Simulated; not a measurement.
CH6AlGa: results and run times by method

CH6AlGa has 9 atoms, and is taken here as neutral and with spin multiplicity 1. A run at the r²SCAN-D4/def2-SVP level (94 basis functions) took 1.9 s, on 2 threads of an Arm Neoverse V1. Every run below took under ten seconds.

Neighbour distances include: Ga–Al 2.81 Å, Ga–C 2.04 Å, Al–C 1.98 Å, Ga–H 1.59 to 1.61 Å. Single points, run with an electronic-structure code. Each one ran with 2 threads of an Arm Neoverse V1.

Method     Basis                    Energy (hartree)  Wall time  Notes
r²SCAN-D4  def2-SVP (94 functions)  −2208.53866       1.9 s      no search from other starts
HF         STO-3G (38 functions)    −2180.73874       0.44 s

No ratio is drawn from the two times, since the runs differ in settings.

The r²SCAN-D4/def2-SVP run was launched with:
    dft run input.yaml --threads 2 --pin off --max-ram 4350MiB --events-out events.jsonl --progress --plain --runs-dir runs

Times are wall-clock times, each measured once on a shared host, where other jobs can slow it. The program was a development build of December 2026, and later builds may differ in speed. Unless noted, its times include a search for a lower state from other starts. The results hold for the settings shown, and need not be converged.
